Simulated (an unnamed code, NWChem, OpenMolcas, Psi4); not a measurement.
# How long does CCSD(T) take for SiNHF3?

SiNHF3 has 6 atoms, and is taken here with a charge of +1 and with spin multiplicity 1. A run at the CCSD(T)/def2-SVP level (79 basis functions) finished in 4.2 s in the unnamed code, on 1 thread of an Intel Xeon 6975P-C (Granite Rapids).

Neighbour distances: Si–F 1.55 to 1.74 Å, Si–N 1.73 Å, N–H 1.04 Å. Single points, run with the unnamed code. Settings: def2-SVP (79 functions). Each run used 1 thread of an Intel Xeon 6975P-C (Granite Rapids).

| Method | Energy (hartree) | Correlation energy (hartree) | Wall time | Notes |
| --- | --- | --- | --- | --- |
| PBE | −643.21435 | – | 0.78 s |  |
| SVWN5 | −640.22284 | – | 0.56 s |  |
| r²SCAN | −643.52094 | – | 1.6 s |  |
| HF | −641.60559 | – | 0.42 s |  |
| B3LYP | −643.71084 | – | 1.0 s |  |
| PBE0-D4 | −643.22939 | – | 1.2 s |  |
| ωB97M-V | −643.59580 | – | 4.2 s |  |
| B2PLYP | −643.30745 | – | 1.8 s | 9 frozen orbitals |
| MP2 | −642.40285 | −0.79726 | 0.54 s | 9 frozen orbitals |
| RPA@PBE | −642.74173 | −1.19997 | 2.1 s | 9 frozen orbitals |
| CCSD(T) | −642.44033 | −0.83474 | 4.2 s | 9 frozen orbitals |

At the same numerical settings on the same kind of machine, ωB97M-V took about 2.6 times as long as r²SCAN, B2PLYP about 1.1 times and RPA@PBE about 1.3 times. No ratio to r²SCAN is drawn for MP2 or CCSD(T), because of different settings or a very short run. MP2 gives 96 % of the correlation energy of CCSD(T).

Another geometry was used too. Neighbour distances: Si–F 1.57 Å, Si–N 1.72 Å, N–H 1.02 Å. Single points, run with Psi4 1.11. Settings: 6-31G* (76 functions).

| Method | Energy (hartree) | Correlation energy (hartree) | HOMO–LUMO gap (eV) | Hardware | Notes |
| --- | --- | --- | --- | --- | --- |
| BLYP | −643.98459 | – | 0.03 | 1 thread, Intel Xeon Platinum 8259CL (Cascade Lake) | also forces |
| r²SCAN | −643.83451 | – | 0.52 | 1 thread, Intel Xeon Platinum 8259CL (Cascade Lake) | also forces |
| HF | −641.97170 | – | 12.70 | 1 thread, Intel Xeon 6975P-C (Granite Rapids) |  |
| B3LYP | −644.02149 | – | 2.07 | 1 thread, Intel Xeon Platinum 8259CL (Cascade Lake) |  |
| DSD-PBEP86 | −643.11518 | – | – | 1 thread, Intel Xeon Platinum 8259CL (Cascade Lake) | 9 frozen orbitals; density fitting for correlation |
| MP2 | −642.67386 | −0.70216 | – | 1 thread, Intel Xeon 6975P-C (Granite Rapids) | 9 frozen orbitals |
| MP3 | −642.68136 | −0.70966 | – | 1 thread, Intel Xeon Platinum 8259CL (Cascade Lake) | 9 frozen orbitals |
| CCSD | −642.70274 | −0.73104 | – | 1 thread, Intel Xeon 6975P-C (Granite Rapids) | 9 frozen orbitals |

No ratio to BLYP is drawn for the higher levels, since the runs differ in hardware or settings. MP2 gives 96 % of the correlation energy of CCSD.

The geometry is the same as just above. Single points, computed with OpenMolcas 26.06. Settings: 6-31G* (76 functions). Each run used 1 thread of an Intel Xeon Platinum 8375C (Ice Lake).

| Method | Energy (hartree) | Correlation energy (hartree) | HOMO–LUMO gap (eV) | Notes |
| --- | --- | --- | --- | --- |
| PBE | −643.52029 | – | 0.07 |  |
| r²SCAN | −643.83453 | – | 0.52 |  |
| HF | −641.97170 | – | 12.70 |  |
| B3LYP | −644.02149 | – | 2.07 |  |
| B2PLYP | −643.60704 | – | – | 9 frozen orbitals |
| MP2 | −642.67386 | −0.70216 | – | 9 frozen orbitals |
| CCSD(T) | −642.71827 | −0.74657 | – | 9 frozen orbitals |

MP2 gives 94 % of the correlation energy of CCSD(T).

The geometry is the same as just above. Single points, computed with NWChem 7.3.0. Settings: 6-31G* (76 functions). Hardware for each run: 1 thread of an Intel Xeon at 2.3 GHz.

| Method | Energy (hartree) | Correlation energy (hartree) | Notes |
| --- | --- | --- | --- |
| PBE | −643.52029 | – |  |
| HF | −641.97170 | – |  |
| PBE0 | −643.53425 | – |  |
| MP2 | −642.67386 | −0.70216 | 9 frozen orbitals |
| CCSD(T) | −642.71827 | −0.74658 | 9 frozen orbitals |

MP2 gives 94 % of the correlation energy of CCSD(T).

The CCSD(T)/def2-SVP run was launched with `dft run run.yaml --threads 1 --pin off --max-ram 3480MiB --events-out events.jsonl --progress --plain --runs-dir runs`.

Times are wall-clock times, each measured once on a host shared with other jobs, which makes it rough. The times of the unnamed code are those of a development build of December 2026. Unless noted, its times include a search for a lower state from other starts. The results hold for the settings shown, and need not be converged.
